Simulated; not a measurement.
# How long does r²SCAN take for HgH?

The system is a crystal of composition HgH. A run at the r²SCAN level (2 atoms, 18×18×18 k mesh) took 98 s, on 1 thread of an Arm Neoverse N1. Every run below took under five minutes.

Cell: 2 atoms, space group Immm, edges of 3.961 Å, angles of 123.4°, 132.8° and 76.7°, 18.50 Å³ per atom. Single points with forces and stress, computed with an electronic-structure code. Settings: an 18×18×18 k mesh; no spin polarisation. Each one ran with 1 thread of an Arm Neoverse N1.
- PBE (plane waves to 420 eV with PAW; also bands on a path, DOS, Bader charges, populations and fields on a grid): 2.1 min; no gap, pressure 0.0 GPa
- r²SCAN (plane waves to 500 eV with PAW): 98 s; no gap, pressure −1.5 GPa

No cost ratio is given, since the runs differ in settings.

The r²SCAN run was launched with `dft run input.yaml --threads 1 --pin off --max-ram 2560MiB --backend cpu --events-out ev --progress --plain --runs-dir out`.

Each time is the wall time of a single run on a host shared with other jobs, which makes it rough. The times of the program are those of a development build of December 2026. Results belong to these settings; their convergence is not shown here.
